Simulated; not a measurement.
# Timings for C4H9GeNO: PBE and r²SCAN

C4H9GeNO has 16 atoms, and is taken here as neutral and with spin multiplicity 3, which need not be its ground state. A run at the r²SCAN-D4/def2-TZVP level (288 basis functions) finished in 2.1 min, on 4 threads of an Intel Xeon at 2.5 GHz, building on an earlier run. Every run below took under five minutes.

Neighbour distances include: Ge–N 1.84 Å, Ge–C 1.94 Å, C–O 1.17 Å, C–N 1.19 Å. Single points, computed with an electronic-structure code. Settings: def2-TZVP (288 functions); unrestricted; no search from other starts. Hardware for each run: 4 threads of an Intel Xeon at 2.5 GHz.

| Method | Energy (hartree) | Wall time | Notes |
| --- | --- | --- | --- |
| PBE-D4 | −2364.09597 | 33 s |  |
| r²SCAN-D4 | −2364.58733 | 2.1 min | started from an earlier run |

No ratio is drawn from the two times, since the runs differ in settings.

The r²SCAN-D4 run was launched with `dft run in.yaml --threads 4 --pin off --events-out ev --progress --plain --max-ram 4787MiB`.

Each time is the wall time of a single run on a shared host, where other jobs can slow it. The program was a development build of December 2026, and later builds may differ in speed. Results belong to these settings; their convergence is not shown here.
